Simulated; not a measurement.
# The cost of calculations on SnSi2H2

SnSi2H2 (SMILES [SiH]1=[Sn]=[SiH]1) has 5 atoms, and is taken here as neutral and with spin multiplicity 1. A run at the CCSD(T)/def2-TZVPP level (162 basis functions) took 78 s, on 1 thread of an Intel Xeon at 2.5 GHz (Skylake/Cascade Lake). Every run below took under five minutes.

Neighbour distances: Sn–Si 2.57 Å, Si–Si 2.15 Å, Si–H 1.50 Å. Single points, computed with an electronic-structure code. Settings: core potential. Each one ran with 1 thread of an Intel Xeon at 2.5 GHz (Skylake/Cascade Lake).
- PBE0 (def2-TZVPD, 160 functions; also forces): 14 s; energy −794.22690 hartree, HOMO–LUMO gap 3.80 eV, dipole 0.29 D
- CCSD(T) (def2-TZVPP, 162 functions; 14 frozen orbitals): 78 s; energy −792.91877 hartree, correlation energy −0.58117 hartree

No ratio is drawn from the two times, since the runs differ in settings.

Another geometry was used too. Neighbour distances: Sn–Si 2.48 Å, Si–Si 2.25 Å, Si–H 1.47 Å. Single point, computed with an electronic-structure code. Settings: def2-SVP (72 functions); no search from other starts; core potential. r²SCAN-D4 took 3.6 s on 1 thread of an Intel Xeon at 2.5 GHz (Skylake/Cascade Lake). Result: energy −794.28033 hartree.

The CCSD(T)/def2-TZVPP run was launched with `dft run input.yaml --threads 1 --pin off --max-ram 2610MiB --events-out events.jsonl --progress --plain --runs-dir runs`.

Each time is the wall time of a single run on a shared host, where other jobs can slow it. The times of the program are those of a development build of December 2026. Unless noted, its times include a search for a lower state from other starts. The results hold for the settings shown, and need not be converged.
